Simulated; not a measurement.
# What PBE and CCSD(T) cost for BSe

BSe has 2 atoms, and is taken here as neutral and with spin multiplicity 6, which need not be its ground state. A run at the CCSD(T)/def2-QZVPP level (146 basis functions) took 19 s, on 1 thread of an Arm Neoverse V2. Every run below took under a minute.

Neighbour distances: B–Se 1.93 Å. Single points, run with an electronic-structure code. Settings: def2-QZVPP (146 functions). Each run used 1 thread of an Arm Neoverse V2.

| Method | Energy (hartree) | Correlation energy (hartree) | Wall time | Notes |
| --- | --- | --- | --- | --- |
| BLYP | −2426.14963 | – | 2.3 s | unrestricted |
| PBE | −2425.73042 | – | 2.2 s | unrestricted |
| B97M-V | −2425.69665 | – | 9.5 s | unrestricted |
| r²SCAN | −2426.11121 | – | 6.0 s | unrestricted |
| HF | −2424.34762 | – | 2.2 s | unrestricted |
| B3LYP | −2426.15908 | – | 3.4 s | unrestricted |
| PBE0 | −2425.81493 | – | 3.2 s | unrestricted |
| ωB97M-V | −2425.97502 | – | 9.5 s | unrestricted |
| B2PLYP | −2425.68473 | – | 6.0 s | 15 frozen orbitals; unrestricted |
| CCSD(T) | −2424.52900 | −0.18766 | 19 s | 15 frozen orbitals; restricted open-shell |

No ratio to PBE is drawn for the higher levels, because of different settings or searches for a lower state.

The CCSD(T) run was launched with `dft run in.yaml --threads 1 --pin off --events-out ev --progress --plain --max-ram 2393MiB`.

Times are wall-clock times, each measured once on a host shared with other jobs, which makes it rough. The times of the program are those of a development build of December 2026. Unless noted, its times include a search for a lower state from other starts. Results belong to these settings; their convergence is not shown here.
